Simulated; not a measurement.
# Timings for C2H5BS: r²SCAN and PBE0

C2H5BS (SMILES BC=CS) has 9 atoms, and is taken here as neutral and with spin multiplicity 3, which need not be its ground state. A run at the PBE0/def2-TZVPD level (202 basis functions) took 6.9 s, on 2 threads of an Arm Neoverse V2. Every run below took under ten seconds.

Neighbour distances include: C–S 1.75 Å, C–C 1.37 Å, B–C 1.53 Å, S–H 1.36 Å. Single point, computed with an electronic-structure code. Settings: def2-TZVPD (202 functions); unrestricted. PBE0 took 6.9 s on 2 threads of an Arm Neoverse V2. Result: energy −501.88698 hartree.

Another geometry was used too. Neighbour distances include: C–S 1.75 Å, C–C 1.34 Å, B–C 1.53 Å, S–H 1.33 Å. Single point, run with an electronic-structure code. Settings: def2-SVP (85 functions); unrestricted; no search from other starts. r²SCAN-D4 took 2.5 s on 2 threads of an Arm Neoverse V2. Result: energy −501.81200 hartree.

The PBE0/def2-TZVPD run was launched with `dft run input.yaml --threads 2 --pin off --max-ram 5220MiB --events-out events.jsonl --progress --plain --runs-dir runs`.

Times are wall-clock times, each measured once on a host shared with other jobs, which makes it rough. The times of the program are those of a development build of December 2026. Unless noted, its times include a search for a lower state from other starts. Results belong to these settings; their convergence is not shown here.
